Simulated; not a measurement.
# The cost of calculations on C2H5F3OSn

C2H5F3OSn (SMILES CC[O][Sn]([F])([F])[F]) has 12 atoms, and is taken here as neutral and with spin multiplicity 1. A run at the CCSD(T)/def2-SVP level (135 basis functions) took 52 s, on 4 threads of an Arm Neoverse V1.

Neighbour distances include: Sn–F 1.88 to 1.89 Å, Sn–O 1.92 Å, C–O 1.43 Å, C–C 1.51 Å. Single points, computed with an electronic-structure code. Settings: core potential. Hardware for each run: 4 threads of an Arm Neoverse V1.

| Method | Basis | Energy (hartree) | Correlation energy (hartree) | HOMO–LUMO gap (eV) | Dipole (D) | Wall time | Notes |
| --- | --- | --- | --- | --- | --- | --- | --- |
| BLYP-D4 | def2-TZVPP (306 functions) | −668.47316 | – | 3.54 | – | 4.1 s |  |
| revPBE-D4 | def2-TZVPP (306 functions) | −668.49549 | – | 3.68 | – | 4.3 s |  |
| B97M-V | def2-TZVPP (306 functions) | −668.45522 | – | 4.24 | – | 21 s |  |
| r²SCAN-D4 | def2-TZVPP (306 functions) | −668.45854 | – | 4.16 | 3.18 | 9.5 s | also forces |
| HSE06-D4 | def2-TZVPP (306 functions) | −668.10466 | – | 5.43 | – | 8.0 s |  |
| PBE0-D4 | def2-TZVPP (306 functions) | −668.12668 | – | 6.21 | – | 9.5 s |  |
| ωB97X-V | def2-TZVPP (306 functions) | −668.41452 | – | 10.96 | – | 17 s |  |
| PBE-QIDH | def2-TZVPP (306 functions) | −667.87170 | – | – | – | 16 s | 10 frozen orbitals |
| MP2 | def2-TZVPP (306 functions) | −667.12836 | −1.65076 | – | – | 11 s | 10 frozen orbitals |
| RPA@PBE | def2-TZVPP (306 functions) | −667.85830 | −2.48951 | – | – | 18 s | 10 frozen orbitals |
| CCSD(T) | def2-SVP (135 functions) | −666.08389 | −1.19993 | – | – | 52 s | 10 frozen orbitals |

On like hardware and at like settings, PBE-QIDH/def2-TZVPP took about 3.8 times as long as BLYP-D4/def2-TZVPP, MP2/def2-TZVPP about 2.7 times and RPA@PBE/def2-TZVPP about 4.2 times. No ratio to BLYP-D4/def2-TZVPP is drawn for r²SCAN-D4/def2-TZVPP or CCSD(T)/def2-SVP, since the runs differ in settings.

The CCSD(T)/def2-SVP run was launched with `dft run in.yaml --threads 4 --pin off --events-out ev --progress --plain --max-ram 11315MiB`.

Times are wall-clock times, each measured once on a host shared with other jobs, which makes it rough. The times of the program are those of a development build of December 2026. Unless noted, its times include a search for a lower state from other starts. Results belong to these settings; their convergence is not shown here.
